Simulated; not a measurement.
Timings for CH7BSeSi: HF and r²SCAN

CH7BSeSi has 11 atoms, and is taken here as neutral and with spin multiplicity 1. A run at the r²SCAN-D4/def2-SVP level (113 basis functions) finished in 2.6 s, on 2 threads of an Arm Neoverse V1. Every run below took under ten seconds.

Neighbour distances include: Si–Se 2.12 Å, B–Se 2.54 Å, Si–C 1.89 Å, Si–H 1.46 Å. Single points, run with an electronic-structure code. Each run used 2 threads of an Arm Neoverse V1.

Method     Basis                     Energy (hartree)  Wall time  Notes
r²SCAN-D4  def2-SVP (113 functions)  −2757.68320       2.6 s      no search from other starts
HF         STO-3G (44 functions)     −2724.99016       0.24 s

No ratio is drawn from the two times, since the runs differ in settings.

The r²SCAN-D4/def2-SVP run was launched with:
    dft run input.yaml --threads 2 --pin off --max-ram 4350MiB --events-out events.jsonl --progress --plain --runs-dir runs

Times are wall-clock times, each measured once on a host shared with other jobs, which makes it rough. The program was a development build of December 2026, and later builds may differ in speed. Unless noted, its times include a search for a lower state from other starts. Results belong to these settings; their convergence is not shown here.
